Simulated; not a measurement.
# The cost of calculations on C2H8FSi2

C2H8FSi2 (SMILES C[Si+](C)[SiH2]F) has 13 atoms, and is taken here with a charge of +1 and with spin multiplicity 1. A run at the r²SCAN-D4/def2-SVP level (118 basis functions) finished in 2.4 s, on 2 threads of an Arm Neoverse V1. Every run below took under ten seconds.

Neighbour distances include: Si–Si 2.37 Å, Si–F 1.60 Å, Si–C 1.89 Å, Si–H 1.45 Å. Single points, computed with an electronic-structure code. Each run used 2 threads of an Arm Neoverse V1.
- r²SCAN-D4 (def2-SVP, 118 functions; no search from other starts): 2.4 s; energy −759.15175 hartree
- HF (STO-3G, 41 functions): 0.73 s; energy −748.58171 hartree

No cost ratio is given, since the runs differ in settings.

The r²SCAN-D4/def2-SVP run was launched with `dft run input.yaml --threads 2 --pin off --max-ram 4350MiB --events-out events.jsonl --progress --plain --runs-dir runs`.

Each time is the wall time of a single run on a shared host, where other jobs can slow it. The times of the program are those of a development build of December 2026. Unless noted, its times include a search for a lower state from other starts. Results belong to these settings; their convergence is not shown here.
